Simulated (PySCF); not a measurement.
# C5H9FS: results and run times by method

C5H9FS (SMILES CCC=C(F)SC) has 16 atoms, and is taken here as neutral and with spin multiplicity 1. A run at the PBE0/def2-TZVP level (277 basis functions) needed 23 s in PySCF, on 1 thread of an Arm Neoverse V2. Every run below took under a minute.

Neighbour distances: C–S 1.75 to 1.81 Å, C–F 1.34 Å, C–C 1.34 to 1.52 Å, C–H 1.09 to 1.11 Å. NMR calculation, run with PySCF 2.14.0 (with in-house routines). Settings: pcSseg-1 (171 functions); density fitting; continuum solvent, chloroform. WP04 took 21 s on 1 thread of an Arm Neoverse V2. Result: mean C shielding 101.9 ppm, mean H shielding 29.35 ppm, HOMO–LUMO gap 5.65 eV.

The geometry is the same as above. Single point, computed with PySCF 2.14.0 (with in-house routines). Settings: def2-TZVP (277 functions); density fitting; continuum solvent, chloroform. PBE0 took 23 s on 1 thread of an Arm Neoverse V2. Result: energy −693.61479 hartree, HOMO–LUMO gap 6.52 eV, dipole 1.43 D.

Each time is the wall time of a single run on a host shared with other jobs, which makes it rough. The results hold for the settings shown, and need not be converged.
